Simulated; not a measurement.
# How long does r²SCAN take for SiPHO2?

SiPHO2 (SMILES O=[PH]1O[Si]1) has 5 atoms, and is taken here as neutral and with spin multiplicity 1. A run at the r²SCAN-D4/def2-SVP level (69 basis functions) took 1.8 s, on 1 thread of an Arm Neoverse V2.

Neighbour distances: Si–P 2.34 Å, P–O 1.46 to 2.07 Å, Si–O 1.56 Å, P–H 1.43 Å. Single points, run with an electronic-structure code. Each one ran with 1 thread of an Arm Neoverse V2.

| Method | Basis | Energy (hartree) | Wall time | Notes |
| --- | --- | --- | --- | --- |
| r²SCAN-D4 | def2-SVP (69 functions) | −781.41776 | 1.8 s | no search from other starts |
| HF | STO-3G (29 functions) | −770.59924 | 0.14 s |  |

No ratio is drawn from the two times, since the runs differ in settings.

The r²SCAN-D4/def2-SVP run was launched with `dft run input.yaml --threads 1 --pin off --max-ram 2610MiB --events-out events.jsonl --progress --plain --runs-dir runs`.

Each time is the wall time of a single run on a shared host, where other jobs can slow it. The times of the program are those of a development build of December 2026. Unless noted, its times include a search for a lower state from other starts. The results hold for the settings shown, and need not be converged.
